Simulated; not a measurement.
# CH4AlClGa: results and run times by method

CH4AlClGa has 8 atoms, and is taken here with a charge of +1 and with spin multiplicity 1. A run at the CCSD(T)/def2-SVP level (102 basis functions) needed 5.7 s, on 2 threads of an Arm Neoverse V2.

Neighbour distances include: Ga–Cl 2.50 Å, Ga–Al 2.97 Å, Ga–C 1.95 Å, Al–Cl 2.24 Å. Single points, computed with an electronic-structure code. Hardware for each run: 2 threads of an Arm Neoverse V2.

| Method | Basis | Energy (hartree) | Correlation energy (hartree) | HOMO–LUMO gap (eV) | Wall time | Notes |
| --- | --- | --- | --- | --- | --- | --- |
| PBE0 | def2-TZVPD (216 functions) | −2667.27070 | – | 6.66 | 9.0 s | also forces |
| MP2 | def2-TZVPP (219 functions) | −2665.37543 | −0.64250 | – | 5.1 s | 20 frozen orbitals |
| CCSD(T) | def2-SVP (102 functions) | −2664.77608 | −0.57649 | – | 5.7 s | 20 frozen orbitals |

No ratio to PBE0/def2-TZVPD is drawn for MP2/def2-TZVPP or CCSD(T)/def2-SVP, since the runs differ in settings.

Another geometry was used too. Neighbour distances include: Ga–Cl 2.44 Å, Ga–Al 2.95 Å, Ga–C 2.09 Å, Al–Cl 2.12 Å. Single point, run with an electronic-structure code. Settings: def2-SVP (102 functions); no search from other starts. r²SCAN-D4 took 2.0 s on 2 threads of an Arm Neoverse V2. Result: energy −2667.20741 hartree, HOMO–LUMO gap 4.85 eV.

The CCSD(T)/def2-SVP run was launched with `dft run input.yaml --threads 2 --pin off --max-ram 4350MiB --events-out events.jsonl --progress --plain --runs-dir runs`.

Each time is the wall time of a single run on a shared host, where other jobs can slow it. The times of the program are those of a development build of December 2026. Unless noted, its times include a search for a lower state from other starts. Results belong to these settings; their convergence is not shown here.
